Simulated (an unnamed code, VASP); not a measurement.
RhAuS2: results and run times by method

The system is a crystal of composition RhAuS2. A relaxation of cell and atoms at the r²SCAN+rVV10 level (8 atoms, 12×12×2 k mesh) took 65 s in the unnamed code, on 4 threads of an Arm Neoverse V1.

Starting cell: 8 atoms, space group P6_3/mmc, edges of 3.248, 3.248 and 13.990 Å, angles of 90°, 90° and 120°, 15.97 Å³ per atom. Relaxation of cell and atoms, run with the unnamed code. Settings: plane waves to 500 eV with PAW; a 12×12×2 k mesh; no spin polarisation. r²SCAN+rVV10 took 65 s on 4 threads of an Arm Neoverse V1. Result: relaxed volume 16.39 Å³/atom, no gap.

The cell is the same as at the start above. Single point with forces and stress, computed with VASP 6.6.1. Settings: plane waves to 500 eV with PAW (Au, Rh_pv, S); a 6×6×2 k mesh; no spin polarisation; PBEsol. Result: no gap, pressure −0.1 GPa, largest force 0.010 eV/Å.

The r²SCAN+rVV10 run was launched with:
    dft run input.yaml --threads 4 --pin off --max-ram 4608MiB --backend cpu --events-out ev --progress --plain --runs-dir out

Each time is the wall time of a single run on a shared host, where other jobs can slow it. The times of the unnamed code are those of a development build of December 2026. Results belong to these settings; their convergence is not shown here.
